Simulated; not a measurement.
# The cost of calculations on Ge48H16

The system is a slab of composition Ge48H16. A run at the HSE06-D3(BJ) level (64 atoms, 1×1×1 k mesh) needed 23 s, on one NVIDIA H100 GPU and 4 threads of an AMD EPYC 7R13 (Zen 3). Every run below took under a minute.

Cell: 64 atoms, edges of 11.316, 11.316 and 23.742 Å, angles of 90°. Single points, computed with an electronic-structure code. Settings: a 1×1×1 k mesh; no spin polarisation. Each run used one NVIDIA H100 GPU and 4 threads of an AMD EPYC 7R13 (Zen 3).

| Method | Basis | Gap (eV) | Largest force (eV/Å) | Wall time | Notes |
| --- | --- | --- | --- | --- | --- |
| LDA | PAW, 420 eV | 0.64 | 0.515 | 6.5 s | also forces |
| PBE | PAW, 420 eV | 0.68 | 0.235 | 11 s | also forces |
| r²SCAN | PAW, 500 eV | 0.83 | 0.344 | 6.4 s | also forces |
| HSE06-D3(BJ) | PAW, 420 eV | 1.15 | – | 23 s |  |

No ratio to PBE is drawn for r²SCAN or HSE06-D3(BJ), since the runs differ in settings. From PBE to HSE06-D3(BJ) the gap goes from 0.68 to 1.15 eV.

Times are wall-clock times, each measured once on a shared host, where other jobs can slow it. Other jobs may have used the GPU too. The times of the program are those of a development build of December 2026. Gaps lie between the cell's highest filled and lowest empty level on the k mesh. Results belong to these settings; their convergence is not shown here.
